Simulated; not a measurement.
# CH5SeSi at 3 levels of theory: results, times and hardware

CH5SeSi (SMILES C1[SiH2][SeH+]1) has 8 atoms, and is taken here with a charge of +1 and with spin multiplicity 1. A run at the CCSD(T)/def2-TZVP level (146 basis functions) needed 23 s, on 2 threads of an Arm Neoverse V1. Every run below took under a minute.

Neighbour distances include: Si–Se 2.53 Å, C–Se 2.01 Å, Si–C 1.88 Å, Se–H 1.45 Å. Single points, computed with an electronic-structure code. Hardware for each run: 2 threads of an Arm Neoverse V1.
- r²SCAN-D4 (def2-SVP, 89 functions; no search from other starts): 1.4 s; energy −2731.39241 hartree
- HF (STO-3G, 37 functions): 0.16 s; energy −2699.27548 hartree

No ratio is drawn from the two times, since the runs differ in settings.

Another geometry was used too. Neighbour distances include: Si–Se 2.40 Å, C–Se 2.04 Å, Si–C 1.85 Å, Se–H 1.48 Å. Single point, computed with an electronic-structure code. Settings: def2-TZVP (146 functions). CCSD(T) (15 frozen orbitals) took 23 s on 2 threads of an Arm Neoverse V1. Result: energy −2729.90986 hartree, correlation energy −0.60013 hartree.

The CCSD(T)/def2-TZVP run was launched with `dft run input.yaml --threads 2 --pin off --max-ram 4350MiB --events-out events.jsonl --progress --plain --runs-dir runs`.

Each time is the wall time of a single run on a shared host, where other jobs can slow it. The times of the program are those of a development build of December 2026. Unless noted, its times include a search for a lower state from other starts. Results belong to these settings; their convergence is not shown here.
